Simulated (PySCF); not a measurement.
Timings for C3H8SSeSi: B97-2 and PBE0

C3H8SSeSi (SMILES [SiH3]SC1CC[Se]1) has 14 atoms, and is taken here as neutral and with spin multiplicity 1. A TDDFT calculation at the PBE0/def2-SVPD level (216 basis functions) needed 44 s in PySCF, on 1 thread of an Arm Neoverse V1. Every run below took under a minute.

Neighbour distances include: C–Se 1.98 to 2.02 Å, Si–S 2.15 Å, C–S 1.80 Å, C–C 1.53 Å. TDDFT calculations with polarisability, computed with PySCF 2.14.0 (with in-house routines). Settings: density fitting.

Method  Basis                      Lowest singlet excitation (eV)  HOMO–LUMO gap (eV)  Wall time  Hardware                         Notes
B97-2   6-31G* (126 functions)     3.79                            5.12                6.1 s      1 thread, AMD EPYC 9R45 (Zen 5)  3 singlets and 5 triplets; Tamm–Dancoff
PBE0    def2-SVPD (216 functions)  3.68                            5.27                44 s       1 thread, Arm Neoverse V1        6 singlets and 2 triplets; also fields on a grid

No ratio is drawn from the two times, since the runs differ in hardware and settings.

Each time is the wall time of a single run on a shared host, where other jobs can slow it. The results hold for the settings shown, and need not be converged.
